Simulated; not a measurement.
# Timings for InSnSiH2F: HF and r²SCAN

InSnSiH2F (SMILES [F][In+][SiH-]#[SnH]) has 6 atoms, and is taken here as neutral and with spin multiplicity 1. A run at the r²SCAN-D4/def2-SVP level (94 basis functions) finished in 3.6 s, on 1 thread of an Intel Xeon Platinum 8259CL (Cascade Lake). Every run below took under ten seconds.

Neighbour distances include: Sn–Si 2.60 Å, In–Si 3.07 Å, In–F 2.26 Å, Sn–H 1.98 Å. Single points, run with an electronic-structure code. Each one ran with 1 thread of an Intel Xeon Platinum 8259CL (Cascade Lake).
- r²SCAN-D4 (def2-SVP, 94 functions; no search from other starts; core potential): 3.6 s; energy −794.86885 hartree, HOMO–LUMO gap 0.64 eV
- HF (STO-3G, 70 functions): 5.1 s; energy −12030.80448 hartree

No cost ratio is given, since the runs differ in settings.

The r²SCAN-D4/def2-SVP run was launched with `dft run input.yaml --threads 1 --pin off --max-ram 2610MiB --events-out events.jsonl --progress --plain --runs-dir runs`.

Times are wall-clock times, each measured once on a shared host, where other jobs can slow it. The program was a development build of December 2026, and later builds may differ in speed. Unless noted, its times include a search for a lower state from other starts. The results hold for the settings shown, and need not be converged.
